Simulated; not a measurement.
# GaAlN2H2: results and run times by method

GaAlN2H2 has 6 atoms, and is taken here as neutral and with spin multiplicity 1. A run at the CCSD(T)/def2-TZVP level (159 basis functions) finished in 20 s, on 2 threads of an Intel Xeon Platinum 8375C (Ice Lake).

Neighbour distances: Ga–N 1.85 Å, Al–N 1.69 to 1.77 Å, N–H 1.01 Å. Single points, run with an electronic-structure code. Each run used 2 threads of an Intel Xeon Platinum 8375C (Ice Lake).
- PBE0 (def2-TZVPD, 189 functions; also forces): 4.2 s; energy −2277.57426 hartree, HOMO–LUMO gap 3.89 eV, dipole 5.14 D
- CCSD(T) (def2-TZVP, 159 functions; 16 frozen orbitals): 20 s; energy −2276.02911 hartree, correlation energy −0.72923 hartree

No ratio is drawn from the two times, since the runs differ in settings.

Another geometry was used too. Neighbour distances: Ga–N 1.84 Å, Al–N 1.71 to 1.79 Å, N–H 1.02 Å. Single point, computed with an electronic-structure code. Settings: def2-SVP (88 functions); no search from other starts. r²SCAN-D4 took 1.0 s on 2 threads of an Intel Xeon Platinum 8375C (Ice Lake). Result: energy −2277.50995 hartree, HOMO–LUMO gap 3.04 eV.

The CCSD(T)/def2-TZVP run was launched with `dft run input.yaml --threads 2 --pin off --max-ram 4350MiB --events-out events.jsonl --progress --plain --runs-dir runs`.

Each time is the wall time of a single run on a shared host, where other jobs can slow it. The program was a development build of December 2026, and later builds may differ in speed. Unless noted, its times include a search for a lower state from other starts. The results hold for the settings shown, and need not be converged.
